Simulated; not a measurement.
# How long does CCSD(T) take for C5H7FN2S?

C5H7FN2S (SMILES CCc1nsc(CF)n1) has 16 atoms, and is taken here as neutral and with spin multiplicity 1. A run at the CCSD(T)/def2-SVP level (165 basis functions) took 91 s, on 4 threads of an Arm Neoverse V1. Every run below took under five minutes.

Neighbour distances include: N–S 1.68 Å, C–S 1.75 Å, C–F 1.38 Å, C–N 1.31 to 1.38 Å. Single points, computed with an electronic-structure code. Hardware for each run: 4 threads of an Arm Neoverse V1.
- MP2 (def2-TZVPP, 388 functions; 13 frozen orbitals): 22 s; energy −801.07868 hartree, correlation energy −1.64381 hartree
- CCSD(T) (def2-SVP, 165 functions; 13 frozen orbitals): 91 s; energy −800.24957 hartree, correlation energy −1.42570 hartree

No cost ratio is given, since the runs differ in settings.

Another geometry was used too. Neighbour distances include: N–S 1.63 Å, C–S 1.74 Å, C–F 1.37 Å, C–N 1.29 to 1.35 Å. Single point, run with an electronic-structure code. Settings: def2-SVP (165 functions); no search from other starts. r²SCAN-D4 took 2.9 s on 4 threads of an Arm Neoverse V1. Result: energy −801.60877 hartree.

The CCSD(T)/def2-SVP run was launched with `dft run input.yaml --threads 4 --pin off --max-ram 7830MiB --events-out events.jsonl --progress --plain --runs-dir runs`.

Times are wall-clock times, each measured once on a host shared with other jobs, which makes it rough. The program was a development build of December 2026, and later builds may differ in speed. Unless noted, its times include a search for a lower state from other starts. Results belong to these settings; their convergence is not shown here.
